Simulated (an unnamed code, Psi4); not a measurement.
# Timings for C4H12Si: HF, ωB97X and more

C4H12Si (SMILES C[Si](C)(C)C) has 17 atoms, and is taken here as neutral and with spin multiplicity 3, which need not be its ground state.

Neighbour distances: Si–C 1.88 Å, C–H 1.09 Å. Single points, computed with Psi4 1.11. Settings: unrestricted. Hardware for each run: 1 thread of an Intel Xeon Platinum 8488C (Sapphire Rapids).

| Method | Basis | Energy (hartree) | Dipole (D) | Wall time | Notes |
| --- | --- | --- | --- | --- | --- |
| HF | 3-21G (73 functions) | −444.64217 | 2.61 | 3.3 s |  |
| B3LYP | 6-31G* (103 functions) | −448.86821 | 0.79 | 3.5 min | Cartesian functions; also forces |
| HSE06 | 6-31G* (98 functions) | −448.53288 | 0.00 | 5.0 min | also forces |

No ratio to HF/3-21G is drawn for B3LYP/6-31G* or HSE06/6-31G*, since the runs differ in settings.

Neighbour distances: Si–C 1.88 Å, C–H 1.09 Å. Single point with forces, computed with the unnamed code. Settings: ANO-RCC-VTZP (322 functions); unrestricted. Result: energy −449.60817 hartree, dipole 6.33 D.

The ωB97X/ANO-RCC-VTZP run was launched with `dft run in.yaml --threads 2 --pin off --events-out ev --progress --plain --max-ram 32768MiB --backend cuda --devices 0, --max-vram 18GiB`.

Each time is the wall time of a single run on a shared host, where other jobs can slow it. The unnamed code was a development build of December 2026. Results belong to these settings; their convergence is not shown here.
